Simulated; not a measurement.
# The cost of calculations on Ga4H3

Ga4H3 has 7 atoms, and is taken here with a charge of +1 and with spin multiplicity 1. A run at the CCSD(T)/def2-SVP level (143 basis functions) took 28 s, on 4 threads of an Arm Neoverse V1, building on an earlier run.

Neighbour distances: Ga–Ga 2.50 to 2.87 Å, Ga–H 1.58 Å. Single points, computed with an electronic-structure code. Each run used 4 threads of an Arm Neoverse V1.

| Method | Basis | Energy (hartree) | Correlation energy (hartree) | HOMO–LUMO gap (eV) | Wall time | Notes |
| --- | --- | --- | --- | --- | --- | --- |
| PBE-D4 | def2-SVP (143 functions) | −7698.84775 | – | 2.77 | 1.7 s | no search from other starts; started from an earlier run |
| r²SCAN-D4 | def2-TZVP (210 functions) | −7700.94695 | – | 3.08 | 7.0 s | no search from other starts; started from an earlier run |
| HSE06-D4 | def2-TZVP (210 functions) | −7699.98470 | – | 3.55 | 6.5 s | no search from other starts; started from an earlier run |
| PBE0-D4 | def2-SVP (143 functions) | −7698.99749 | – | 4.29 | 3.3 s | no search from other starts; started from an earlier run |
| B2GP-PLYP | STO-3G (75 functions) | −7608.75463 | – | – | 30 s | 36 frozen orbitals; also forces |
| MP2 | def2-TZVP (210 functions) | −7695.38719 | −0.87892 | – | 6.0 s | 36 frozen orbitals; no search from other starts; started from an earlier run |
| CCSD(T) | def2-SVP (143 functions) | −7694.36319 | −0.85193 | – | 28 s | 36 frozen orbitals; no search from other starts; started from an earlier run |

No ratio to PBE-D4/def2-SVP is drawn for the higher levels, because of different settings or a start from an earlier run.

The CCSD(T)/def2-SVP run was launched with `dft run in.yaml --threads 4 --pin off --events-out ev --progress --plain --max-ram 4787MiB`.

Each time is the wall time of a single run on a shared host, where other jobs can slow it. The times of the program are those of a development build of December 2026. Unless noted, its times include a search for a lower state from other starts. The results hold for the settings shown, and need not be converged.
